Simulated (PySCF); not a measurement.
# The cost of calculations on C4H10SSi

C4H10SSi (SMILES CSC=CC[SiH3]) has 16 atoms, and is taken here as neutral and with spin multiplicity 1. An NMR calculation at the PBE0/pcSseg-1 level (166 basis functions) needed 22 s in PySCF, on 1 thread of an Arm Neoverse V2. Every run below took under a minute.

Neighbour distances include: C–S 1.76 to 1.82 Å, Si–C 1.91 Å, C–C 1.33 to 1.48 Å, Si–H 1.46 to 1.47 Å. NMR calculations with field gradients, run with PySCF 2.14.0 (with in-house routines). Settings: density fitting. Each run used 1 thread of an Arm Neoverse V2.

| Method | Basis | Mean C shielding (ppm) | Mean H shielding (ppm) | HOMO–LUMO gap (eV) | Wall time | Notes |
| --- | --- | --- | --- | --- | --- | --- |
| LDA | def2-TZVP (258 functions) | 107.9 | 27.80 | 4.03 | 37 s | also a triplet excitation |
| B97-2 | pcSseg-1 (166 functions) | 112.4 | 28.47 | 5.96 | 23 s | continuum solvent, benzene |
| PBE0 | pcSseg-1 (166 functions) | 111.9 | 28.39 | 6.20 | 22 s | also fields on a grid |

No ratio to LDA/def2-TZVP is drawn for B97-2/pcSseg-1 or PBE0/pcSseg-1, since the runs differ in settings.

Each time is the wall time of a single run on a shared host, where other jobs can slow it. The results hold for the settings shown, and need not be converged.
